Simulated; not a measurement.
# CH7GeNSi: results and run times by method

CH7GeNSi has 11 atoms, and is taken here as neutral and with spin multiplicity 1. A run at the r²SCAN-D4/def2-SVP level (113 basis functions) finished in 2.7 s, on 2 threads of an Arm Neoverse V1.

Neighbour distances include: Ge–C 2.01 Å, Si–N 1.72 Å, Si–C 1.90 Å, Ge–H 1.65 Å. Single points, computed with an electronic-structure code. Each one ran with 2 threads of an Arm Neoverse V1.

| Method | Basis | Energy (hartree) | Wall time | Notes |
| --- | --- | --- | --- | --- |
| r²SCAN-D4 | def2-SVP (113 functions) | −2463.03336 | 2.7 s | no search from other starts |
| HF | STO-3G (44 functions) | −2432.53150 | 0.24 s |  |

No cost ratio is given, since the runs differ in settings.

The r²SCAN-D4/def2-SVP run was launched with `dft run input.yaml --threads 2 --pin off --max-ram 4350MiB --events-out events.jsonl --progress --plain --runs-dir runs`.

Times are wall-clock times, each measured once on a shared host, where other jobs can slow it. The program was a development build of December 2026, and later builds may differ in speed. Unless noted, its times include a search for a lower state from other starts. The results hold for the settings shown, and need not be converged.
